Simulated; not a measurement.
# What r²SCAN and CCSD(T) cost for CH7B3BrN3

CH7B3BrN3 (SMILES CN1BNBNB1Br) has 15 atoms, and is taken here as neutral and with spin multiplicity 1. A run at the CCSD(T)/def2-SVP level (165 basis functions) took 3.4 min, on 2 threads of an Intel Xeon at 2.5 GHz (Skylake/Cascade Lake). Every run below took under five minutes.

Neighbour distances include: B–Br 1.95 Å, C–N 1.46 Å, B–N 1.42 to 1.44 Å, N–H 1.01 Å. Single points, run with an electronic-structure code. Each one ran with 2 threads of an Intel Xeon at 2.5 GHz (Skylake/Cascade Lake).
- MP2 (def2-TZVPP, 363 functions; 16 frozen orbitals): 52 s; energy −2853.51607 hartree, correlation energy −1.34916 hartree
- CCSD(T) (def2-SVP, 165 functions; 16 frozen orbitals): 3.4 min; energy −2852.74205 hartree, correlation energy −1.19641 hartree

No cost ratio is given, since the runs differ in settings.

Another geometry was used too. Neighbour distances include: B–Br 1.90 Å, C–N 1.46 Å, B–N 1.41 to 1.42 Å, N–H 1.01 Å. Single point, run with an electronic-structure code. Settings: def2-SVP (165 functions); no search from other starts. r²SCAN-D4 took 8.4 s on 2 threads of an Intel Xeon at 2.5 GHz (Skylake/Cascade Lake). Result: energy −2854.88338 hartree, HOMO–LUMO gap 6.38 eV.

The CCSD(T)/def2-SVP run was launched with `dft run input.yaml --threads 2 --pin off --max-ram 5220MiB --events-out events.jsonl --progress --plain --runs-dir runs`.

Times are wall-clock times, each measured once on a shared host, where other jobs can slow it. The times of the program are those of a development build of December 2026. Unless noted, its times include a search for a lower state from other starts. The results hold for the settings shown, and need not be converged.
